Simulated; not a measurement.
# What BLYP and r²SCAN cost for CaEuS2

The system is a crystal of composition CaEuS2. A relaxation at fixed volume at the r²SCAN+rVV10+U level (4 atoms, 6×6×6 k mesh) took 41 s, on 4 threads of an Arm Neoverse V2, building on an earlier run. Every run below took under a minute.

Starting cell: 4 atoms, space group R-3m, edges of 7.107 Å, angles of 33.6°, 24.48 Å³ per atom. Relaxations at fixed volume, computed with an electronic-structure code. Further output: populations. Settings: a 6×6×6 k mesh; spin-polarised; started from an earlier run. Hardware for each run: 4 threads of an Arm Neoverse V2.
- BLYP+U (plane waves to 420 eV with PAW; U = 6 eV on Eu): 11 s; gap 1.36 eV, net moment 7.00 μB
- revPBE-D3(BJ)+U (plane waves to 420 eV with PAW; U = 6 eV on Eu): 11 s; gap 1.29 eV, net moment 7.00 μB
- r²SCAN+rVV10+U (plane waves to 500 eV with PAW; U = 4 eV on Eu): 41 s; gap 0.94 eV, net moment 7.00 μB

No ratio to BLYP+U is drawn for r²SCAN+rVV10+U, since the runs differ in settings.

The r²SCAN+rVV10+U run was launched with `dft run input.yaml --threads 4 --pin off --max-ram 6144MiB --backend cpu --events-out ev --progress --plain --runs-dir out`.

Times are wall-clock times, each measured once on a shared host, where other jobs can slow it. The times of the program are those of a development build of December 2026. Gaps are read on the k mesh, which can miss the band edges. The results hold for the settings shown, and need not be converged.
